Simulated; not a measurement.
# Timings for Pb2O4: PBE, RPA@PBE and more

Pb2O4 has 6 atoms, and is taken here with a charge of −1 and with spin multiplicity 2. A run at the RPA@PBE/def2-TZVPD level (272 basis functions) needed 22 s, on 4 threads of an Arm Neoverse V1, building on an earlier run. Every run below took under a minute.

Neighbour distances: Pb–Pb 3.22 Å, Pb–O 2.10 to 2.34 Å, O–O 1.30 Å. Single points, run with an electronic-structure code. Settings: def2-TZVPD (272 functions); unrestricted; no search from other starts; core potential; started from an earlier run. Hardware for each run: 4 threads of an Arm Neoverse V1.

| Method | Energy (hartree) | Correlation energy (hartree) | Wall time | Notes |
| --- | --- | --- | --- | --- |
| PBE-D4 | −686.60909 | – | 8.5 s | also forces |
| revPBE-D4 | −686.91803 | – | 8.5 s |  |
| B97M-V | −686.72083 | – | 28 s |  |
| r²SCAN-D4 | −686.86473 | – | 18 s |  |
| HF | −683.21361 | – | 23 s |  |
| PBE0-D4 | −686.49531 | – | 31 s |  |
| MP2 | −684.99585 | −1.78222 | 21 s | 12 frozen orbitals |
| RPA@PBE | −685.54881 | −2.46491 | 22 s | 12 frozen orbitals |

No ratio to PBE-D4 is drawn for the higher levels, since the runs differ in settings. The highest filled level lies above zero in at least one run, where the extra charge is then held only by the finite basis.

The RPA@PBE run was launched with `dft run in.yaml --threads 4 --pin off --events-out ev --progress --plain --max-ram 4787MiB`.

Times are wall-clock times, each measured once on a shared host, where other jobs can slow it. The program was a development build of December 2026, and later builds may differ in speed. The results hold for the settings shown, and need not be converged.
